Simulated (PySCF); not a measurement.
# The cost of calculations on C3H10AlN

C3H10AlN (SMILES C=C[CH2][AlH2-][NH3+]) has 15 atoms, and is taken here as neutral and with spin multiplicity 1. An NMR calculation at the B3LYP/pcSseg-1 level (142 basis functions) needed 10 s in PySCF, on 1 thread of an Arm Neoverse V1. Every run below took under a minute.

Neighbour distances include: Al–N 2.05 Å, Al–C 2.02 Å, C–C 1.35 to 1.47 Å, Al–H 1.61 Å. NMR calculations, run with PySCF 2.14.0 (with in-house routines). Settings: pcSseg-1 (142 functions); density fitting.

| Method | Mean C shielding (ppm) | Mean H shielding (ppm) | HOMO–LUMO gap (eV) | Wall time | Hardware |
| --- | --- | --- | --- | --- | --- |
| B97-D | 87.7 | 28.16 | 4.60 | 17 s | 1 thread, Arm Neoverse V1 |
| PBE | 85.3 | 27.88 | 4.55 | 17 s | 1 thread, Arm Neoverse V1 |
| B3LYP | 82.8 | 28.11 | 6.03 | 10 s | 1 thread, Arm Neoverse V1 |
| PBE0 | 88.3 | 27.94 | 6.54 | 21 s | 1 thread, Arm Neoverse N1 |

At the same numerical settings on the same kind of machine, B3LYP took about 0.58 times as long as PBE. A ratio under one can come from fewer iterations or a quieter host. No ratio to PBE is drawn for PBE0, since the runs differ in hardware.

Times are wall-clock times, each measured once on a shared host, where other jobs can slow it. Results belong to these settings; their convergence is not shown here.
